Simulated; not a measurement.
Timings for Ge3N4: PBE, HSE06 and more

The system is a periodic cell of composition Ge3N4. A run at the HSE06 level (28 atoms, 3×3×4 k mesh) needed 2.7 min, on one NVIDIA H100 GPU and 4 threads of an AMD EPYC 7R13 (Zen 3). Every run below took under five minutes.

Cell: 28 atoms, space group P31c, edges of 8.215, 8.215 and 5.940 Å, angles of 90°, 90° and 120°, 12.40 Å³ per atom. Single points with forces, stress and bands on a path, computed with an electronic-structure code. Settings: no spin polarisation. Each one ran with one NVIDIA H100 GPU and 4 threads of an AMD EPYC 7R13 (Zen 3).

Method  Basis        k mesh  Gap (eV)  Pressure (GPa)  Largest force (eV/Å)  Wall time  Notes
PBE     PAW, 420 eV  6×6×4   2.30      6.4             0.219                 8.2 s      also fields on a grid
r²SCAN  PAW, 500 eV  6×6×4   2.77      0.0             0.001                 5.9 s
HSE06   PAW, 420 eV  3×3×4   3.80      −0.7            0.087                 2.7 min
PBE0    PAW, 420 eV  3×3×4   4.52      −0.8            0.093                 3.3 min

No ratio to PBE is drawn for r²SCAN, HSE06 or PBE0, since the runs differ in settings.

Starting cell: 28 atoms, space group P31c, edges of 8.304, 8.304 and 6.006 Å, angles of 90°, 90° and 120°, 12.81 Å³ per atom. Relaxation of cell and atoms, computed with an electronic-structure code. Further output: fields on a grid. Settings: plane waves to 500 eV with PAW; a 6×6×4 k mesh; no spin polarisation. r²SCAN took 17 s on one NVIDIA H100 GPU and 4 threads of an AMD EPYC 7R13 (Zen 3). Result: relaxed volume 12.40 Å³/atom, gap 2.77 eV.

Times are wall-clock times, each measured once on a host shared with other jobs, which makes it rough. Other jobs may have used the GPU too. The program was a development build of December 2026, and later builds may differ in speed. Gaps are read on the k mesh, which can miss the band edges. The results hold for the settings shown, and need not be converged.
